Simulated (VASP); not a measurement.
# What PBE and r²SCAN cost for Sr3InN3

The system is a crystal of composition Sr3InN3. A run at the r²SCAN level (14 atoms, 4×4×5 k mesh) took 55 min in VASP, with 1 MPI rank on an AMD EPYC (Zen 3).

Cell: 14 atoms, space group P6_3/m, edges of 7.849, 7.849 and 5.481 Å, angles of 90°, 90° and 120°, 20.89 Å³ per atom. Single points with forces, stress and field gradients, run with VASP 6.6.1. Settings: plane waves to 520 eV with PAW (In_d, N, Sr_sv); a 4×4×5 k mesh; no spin polarisation.
- PBE: 4.1 min with 1 MPI rank on an Intel Xeon 6975P-C (Granite Rapids); gap 0.31 eV, pressure 0.0 GPa, largest force 0.007 eV/Å
- r²SCAN: 55 min with 1 MPI rank on an AMD EPYC (Zen 3); gap 0.61 eV, pressure −1.4 GPa, largest force 0.197 eV/Å

No ratio is drawn from the two times, since the runs differ in hardware. The gap is 0.30 eV wider with r²SCAN than with PBE. The time of r²SCAN includes a first step with PBE, which took 10 min.

Each step of the r²SCAN run was launched with `mpirun -np 1 vasp_std > vasp.out`.

Times are wall-clock times, each measured once on a host shared with other jobs, which makes it rough. Gaps are read on the k mesh, which can miss the band edges. The results hold for the settings shown, and need not be converged.
